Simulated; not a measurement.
# The cost of calculations on C4H4Be

C4H4Be has 9 atoms, and is taken here as neutral and with spin multiplicity 1. A run at the r²SCAN-D4/def2-SVP level (85 basis functions) needed 2.5 s, on 1 thread of an Arm Neoverse V1. Every run below took under ten seconds.

Neighbour distances: C–C 1.26 to 1.35 Å, Be–C 1.82 to 1.87 Å, C–H 1.06 to 1.08 Å, Be–H 1.27 Å. Single points, run with an electronic-structure code. Each run used 1 thread of an Arm Neoverse V1.
- r²SCAN-D4 (def2-SVP, 85 functions; no search from other starts): 2.5 s; energy −169.22158 hartree
- HF (STO-3G, 29 functions): 0.18 s; energy −166.21647 hartree

No cost ratio is given, since the runs differ in settings.

The r²SCAN-D4/def2-SVP run was launched with `dft run input.yaml --threads 1 --pin off --max-ram 2610MiB --events-out events.jsonl --progress --plain --runs-dir runs`.

Times are wall-clock times, each measured once on a host shared with other jobs, which makes it rough. The times of the program are those of a development build of December 2026. Unless noted, its times include a search for a lower state from other starts. Results belong to these settings; their convergence is not shown here.
